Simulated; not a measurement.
Si63C63Se at 3 levels of theory: results, times and hardware

The system is a supercell of composition Si63C63Se. A run at the HSE06 level (127 atoms, 1×1×1 shifted k mesh) needed 71 s, on one NVIDIA H100 GPU and 4 threads of an AMD EPYC 7R13 (Zen 3), building on an earlier run. Every run below took under five minutes.

Cell: 127 atoms, edges of 12.388 Å, angles of 60°, 10.58 Å³ per atom. Single points with forces, computed with an electronic-structure code. Settings: spin-polarised; total moment held. Hardware for each run: one NVIDIA H100 GPU and 4 threads of an AMD EPYC 7R13 (Zen 3).

Method  Basis                         k mesh         Gap (eV)  Largest force (eV/Å)  Net moment (μB)  Wall time  Notes
PBE     PAW (an earlier set), 420 eV  2×2×2 shifted  0.22      0.251                 2.00             30 s       started from an earlier run; also populations, field gradients and analysis of states
r²SCAN  PAW (an earlier set), 500 eV  2×2×2 shifted  0.33      0.411                 2.00             11 s
HSE06   PAW (an earlier set), 420 eV  1×1×1 shifted  –         0.613                 –                71 s       started from an earlier run; also populations, field gradients and analysis of states

No ratio to PBE is drawn for r²SCAN or HSE06, since the runs differ in settings. At one k point in this cell, the results of HSE06 may be off.

Times are wall-clock times, each measured once on a host shared with other jobs, which makes it rough. Other jobs may have used the GPU too. The times of the program are those of a development build of December 2026. With spin, its times can include a search for a lower state. Gaps lie between the cell's highest filled and lowest empty level on the k mesh. Results belong to these settings; their convergence is not shown here.
